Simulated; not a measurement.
# Zr2Ga46O72 at 2 levels of theory: results, times and hardware

The system is a supercell of composition Zr2Ga46O72. A run at the HSE06 level (120 atoms, 1×1×1 shifted k mesh) needed 56 s, on one NVIDIA H100 GPU and 11 threads of an AMD EPYC 7R13 (Zen 3). Every run below took under a minute.

Cell: 120 atoms, edges of 12.277, 9.142 and 11.621 Å, angles of 90°, 103.7° and 90°, 10.56 Å³ per atom. Single points with forces, populations and analysis of states, run with an electronic-structure code. Settings: a 1×1×1 shifted k mesh; no spin polarisation; symmetry off. Each run used one NVIDIA H100 GPU and 11 threads of an AMD EPYC 7R13 (Zen 3).

| Method | Basis | Gap (eV) | Largest force (eV/Å) | Wall time |
| --- | --- | --- | --- | --- |
| r²SCAN | PAW, 500 eV | 0.52 | 0.296 | 6.2 s |
| HSE06 | PAW, 420 eV | 0.69 | 0.298 | 56 s |

No cost ratio is given, since the runs differ in settings. At one k point in this cell, the results of HSE06 may be off.

The HSE06 run was launched with `dft run in.yaml --threads 11 --pin off --max-ram 112100MiB --runs-dir r --events-out ev --progress --plain --backend cuda --devices 0, --max-vram 75GiB`.

Each time is the wall time of a single run on a host shared with other jobs, which makes it rough. Other jobs may have used the GPU too. The program was a development build of December 2026, and later builds may differ in speed. Gaps lie between the cell's highest filled and lowest empty level on the k mesh. The results hold for the settings shown, and need not be converged.
